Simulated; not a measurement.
# What PBE and PBE-QIDH cost for C6H12CuNO

C6H12CuNO has 21 atoms, and is taken here with a charge of −1 and with spin multiplicity 2. A run at the PBE-QIDH/def2-TZVP level (365 basis functions) took 2.6 min, on 4 threads of an Arm Neoverse V1, building on an earlier run. Every run below took under five minutes.

Neighbour distances include: Cu–O 1.79 Å, Cu–N 1.80 Å, C–O 1.40 Å, C–N 1.17 Å. Single points, computed with an electronic-structure code. Settings: def2-TZVP (365 functions); unrestricted; no search from other starts. Hardware for each run: 4 threads of an Arm Neoverse V1.

| Method | Energy (hartree) | Wall time | Notes |
| --- | --- | --- | --- |
| PBE-D4 | −2005.81427 | 40 s | started from an earlier run |
| PBE0-D4 | −2005.82546 | 2.6 min |  |
| PBE-QIDH | −2005.45860 | 2.6 min | 17 frozen orbitals; started from an earlier run |

No ratio to PBE-D4 is drawn for PBE0-D4 or PBE-QIDH, because of different settings or a start from an earlier run. The highest filled level lies above zero in at least one run, where the extra charge is then held only by the finite basis.

The PBE-QIDH run was launched with `dft run in.yaml --threads 4 --pin off --events-out ev --progress --plain --max-ram 6963MiB`.

Each time is the wall time of a single run on a host shared with other jobs, which makes it rough. The times of the program are those of a development build of December 2026. The results hold for the settings shown, and need not be converged.
